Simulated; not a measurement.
# What HF and r²SCAN cost for GeSiOCl

GeSiOCl has 4 atoms, and is taken here with a charge of +1 and with spin multiplicity 1. A run at the r²SCAN-D4/def2-SVP level (82 basis functions) finished in 0.70 s, on 2 threads of an Intel Xeon 6975P-C (Granite Rapids). Every run below took under ten seconds.

Neighbour distances: Ge–Cl 2.05 Å, Ge–Si 2.85 Å, Si–O 1.50 Å. Single points, computed with an electronic-structure code. Each run used 2 threads of an Intel Xeon 6975P-C (Granite Rapids).
- r²SCAN-D4 (def2-SVP, 82 functions; no search from other starts): 0.70 s; energy −2900.99224 hartree, HOMO–LUMO gap 2.94 eV
- HF (STO-3G, 41 functions): 0.14 s; energy −2865.57412 hartree

No ratio is drawn from the two times, since the runs differ in settings.

The r²SCAN-D4/def2-SVP run was launched with `dft run input.yaml --threads 2 --pin off --max-ram 4350MiB --events-out events.jsonl --progress --plain --runs-dir runs`.

Each time is the wall time of a single run on a host shared with other jobs, which makes it rough. The times of the program are those of a development build of December 2026. Unless noted, its times include a search for a lower state from other starts. The results hold for the settings shown, and need not be converged.
